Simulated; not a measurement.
# The cost of calculations on CH3Te

CH3Te has 5 atoms, and is taken here with a charge of +1 and with spin multiplicity 1. A run at the CCSD(T)/def2-TZVPP level (123 basis functions) needed 9.0 s, on 2 threads of an Arm Neoverse V2.

Neighbour distances: C–Te 1.94 Å, Te–H 1.66 Å, C–H 1.09 Å. Single points, computed with an electronic-structure code. Settings: def2-TZVPP (123 functions); core potential. Each one ran with 2 threads of an Arm Neoverse V2.
- PBE-D4: 0.80 s; energy −307.54896 hartree
- r²SCAN-D4: 1.5 s; energy −307.68539 hartree
- B3LYP-D4: 0.95 s; energy −307.70419 hartree
- PBE0-D4: 0.90 s; energy −307.56603 hartree, HOMO–LUMO gap 5.09 eV
- ωB97M-V: 3.4 s; energy −307.54706 hartree
- CCSD(T) (5 frozen orbitals): 9.0 s; energy −306.94443 hartree, correlation energy −0.63866 hartree

With matching settings and hardware, ωB97M-V took about 2.2 times as long as r²SCAN-D4, and CCSD(T) about 6.0 times. No ratio to r²SCAN-D4 is drawn for B3LYP-D4 or PBE0-D4, because of a very short run.

The CCSD(T) run was launched with `dft run in.yaml --threads 2 --pin off --events-out ev --progress --plain --max-ram 4352MiB`.

Each time is the wall time of a single run on a shared host, where other jobs can slow it. The times of the program are those of a development build of December 2026. Unless noted, its times include a search for a lower state from other starts. The results hold for the settings shown, and need not be converged.
